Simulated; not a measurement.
What PBE and MP2 cost for Rh5

Rh5 has 5 atoms, and is taken here with a charge of +1 and with spin multiplicity 1. A run at the MP2/def2-TZVP level (200 basis functions) finished in 87 s, on 4 threads of an Arm Neoverse V1, building on an earlier run. Every run below took under five minutes.

Neighbour distances: Rh–Rh 2.41 to 3.41 Å. Single points, computed with an electronic-structure code. Settings: no search from other starts. Each one ran with 4 threads of an Arm Neoverse V1.

Method     Basis                      Energy (hartree)  Correlation energy (hartree)  HOMO–LUMO gap (eV)  Wall time  Notes
PBE-D4     def2-TZVP (200 functions)  −552.79632        –                             –                   7.5 s      core potential; started from an earlier run; also forces
revPBE-D4  def2-TZVP (200 functions)  −552.98757        –                             –                   6.5 s      core potential; started from an earlier run
B97M-V     def2-TZVP (200 functions)  −552.54830        –                             0.33                21 s       core potential; started from an earlier run
r²SCAN-D4  def2-TZVP (200 functions)  −552.82518        –                             0.07                12 s       core potential; started from an earlier run
HF         STO-3G (135 functions)     −23198.23900      –                             6.24                57 s
HSE06-D4   def2-TZVP (200 functions)  −552.49103        –                             1.25                8.5 s      core potential; started from an earlier run
PBE0-D4    def2-TZVP (200 functions)  −552.49077        –                             2.03                9.0 s      core potential; started from an earlier run
MP2        def2-TZVP (200 functions)  −550.79058        −2.67121                      –                   87 s       no frozen orbitals; core potential; started from an earlier run

No ratio to PBE-D4/def2-TZVP is drawn for the higher levels, since the runs differ in settings.

The MP2/def2-TZVP run was launched with:
    dft run in.yaml --threads 4 --pin off --events-out ev --progress --plain --max-ram 4787MiB

Times are wall-clock times, each measured once on a host shared with other jobs, which makes it rough. The program was a development build of December 2026, and later builds may differ in speed. The results hold for the settings shown, and need not be converged.
